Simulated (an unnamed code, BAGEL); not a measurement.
# CH4GaNO at 2 levels of theory: results, times and hardware

CH4GaNO (SMILES N=[C](O)[GaH2]) has 8 atoms, and is taken here as neutral and with spin multiplicity 3, which need not be its ground state. A run at the CAM-B3LYP/6-31G level (62 basis functions) needed 3.3 s in the unnamed code, on 2 threads of an Arm Neoverse V1. Every run below took under ten seconds.

Neighbour distances include: Ga–C 2.00 Å, C–O 1.35 Å, C–N 1.27 Å, Ga–H 1.56 to 1.57 Å. Single point with forces, run with the unnamed code. Settings: 6-31G (62 functions); unrestricted; no search from other starts. CAM-B3LYP took 3.3 s on 2 threads of an Arm Neoverse V1. Result: energy −2094.80710 hartree, dipole 3.24 D.

Another geometry was used too. Neighbour distances include: Ga–C 2.04 Å, C–O 1.35 Å, C–N 1.26 Å, Ga–H 1.58 to 1.61 Å. Single point, computed with BAGEL 1.2.2. Settings: cc-pVDZ (89 functions); unrestricted; density fitting with qzvpp-jkfit. HF took 9.3 s on 1 thread of an Arm Neoverse V1. Result: energy −2092.55656 hartree, dipole 5.39 D.

The CAM-B3LYP/6-31G run was launched with `dft run in.yaml --threads 2 --pin off --events-out ev --progress --plain --max-ram 4352MiB`.

Each time is the wall time of a single run on a host shared with other jobs, which makes it rough. The unnamed code was a development build of December 2026, and later builds may differ in speed. The results hold for the settings shown, and need not be converged.
